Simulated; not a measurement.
# V2O6: results and run times by method

V2O6 has 8 atoms, and is taken here as neutral and with spin multiplicity 1. A run at the CCSD(T)/def2-SVP level (146 basis functions) needed 90 s, on 4 threads of an Intel Xeon Platinum 8488C (Sapphire Rapids), building on an earlier run.

Neighbour distances: V–V 2.76 Å, V–O 1.55 to 2.04 Å, O–O 1.42 Å. Single points, computed with an electronic-structure code. Settings: no search from other starts; started from an earlier run. Each one ran with 4 threads of an Intel Xeon Platinum 8488C (Sapphire Rapids).

| Method | Basis | Energy (hartree) | Correlation energy (hartree) | HOMO–LUMO gap (eV) | Dipole (D) | Wall time | Notes |
| --- | --- | --- | --- | --- | --- | --- | --- |
| BLYP-D4 | def2-TZVP (276 functions) | −2339.83765 | – | 1.46 | – | 2.8 s |  |
| PBE-D4 | def2-TZVP (276 functions) | −2338.89796 | – | 1.51 | 3.72 | 3.4 s | also forces |
| r²SCAN-D4 | def2-TZVP (276 functions) | −2339.48713 | – | 1.86 | – | 4.7 s |  |
| HF | def2-TZVP (276 functions) | −2334.93346 | – | 11.59 | – | 4.9 s |  |
| HSE06-D4 | def2-TZVP (276 functions) | −2338.74390 | – | 3.25 | – | 5.5 s |  |
| PBE0-D4 | def2-TZVP (276 functions) | −2338.77752 | – | 4.05 | – | 7.5 s |  |
| MP2 | def2-TZVP (276 functions) | −2337.58935 | −2.65587 | – | – | 12 s | 16 frozen orbitals |
| CCSD(T) | def2-SVP (146 functions) | −2336.18858 | −2.10959 | – | – | 90 s | 16 frozen orbitals |

No ratio to PBE-D4/def2-TZVP is drawn for the higher levels, since the runs differ in settings.

The CCSD(T)/def2-SVP run was launched with `dft run in.yaml --threads 4 --pin off --events-out ev --progress --plain --max-ram 4787MiB`.

Times are wall-clock times, each measured once on a host shared with other jobs, which makes it rough. The program was a development build of December 2026, and later builds may differ in speed. The results hold for the settings shown, and need not be converged.
